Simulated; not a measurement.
# Timings for SiH3F3: PBE, CCSD(T) and more

SiH3F3 has 7 atoms, and is taken here as neutral and with spin multiplicity 1. A run at the CCSD(T)/def2-TZVPP level (177 basis functions) finished in 58 s, on 2 threads of an Arm Neoverse V1. Every run below took under a minute.

Neighbour distances: Si–F 1.58 to 1.60 Å, Si–H 1.47 Å, F–H 0.93 Å. No bond of normal length joins SiH2F2 and HF, which come within 1.88 Å. Single points, run with an electronic-structure code. Each run used 2 threads of an Arm Neoverse V1.

| Method | Basis | Energy (hartree) | Correlation energy (hartree) | HOMO–LUMO gap (eV) | Wall time | Notes |
| --- | --- | --- | --- | --- | --- | --- |
| LDA | def2-TZVPP (177 functions) | −588.00917 | – | – | 0.90 s |  |
| PBE-D4 | def2-TZVPP (177 functions) | −590.66354 | – | – | 1.5 s |  |
| B97M-V | def2-TZVPP (177 functions) | −590.91702 | – | – | 7.5 s |  |
| r²SCAN-D4 | def2-TZVPP (177 functions) | −590.95401 | – | – | 3.2 s |  |
| HF | STO-3G (27 functions) | −581.44716 | – | – | 0.10 s |  |
| B3LYP-D4 | def2-TZVPP (177 functions) | −591.13674 | – | – | 2.0 s |  |
| PBE0-D4 | def2-TZVPP (177 functions) | −590.69397 | – | 10.19 | 2.1 s |  |
| ωB97M-V | def2-TZVPP (177 functions) | −591.00466 | – | – | 7.0 s |  |
| B2PLYP | def2-TZVPP (177 functions) | −590.83145 | – | – | 3.7 s | 8 frozen orbitals |
| MP2 | def2-QZVPP (331 functions) | −590.28867 | −0.98105 | – | 12 s | 8 frozen orbitals |
| RPA@PBE | def2-TZVPP (177 functions) | −590.60876 | −1.37822 | – | 3.7 s | 8 frozen orbitals |
| CCSD(T) | def2-TZVPP (177 functions) | −590.21942 | −0.93604 | – | 58 s | 8 frozen orbitals |

With matching settings and hardware, B2PLYP/def2-TZVPP took about 2.4 times as long as PBE-D4/def2-TZVPP, RPA@PBE/def2-TZVPP about 2.4 times and CCSD(T)/def2-TZVPP about 39 times. No ratio to PBE-D4/def2-TZVPP is drawn for MP2/def2-QZVPP, since the runs differ in settings.

The CCSD(T)/def2-TZVPP run was launched with `dft run in.yaml --threads 2 --pin off --events-out ev --progress --plain --max-ram 4352MiB`.

Times are wall-clock times, each measured once on a shared host, where other jobs can slow it. The times of the program are those of a development build of December 2026. Unless noted, its times include a search for a lower state from other starts. Results belong to these settings; their convergence is not shown here.
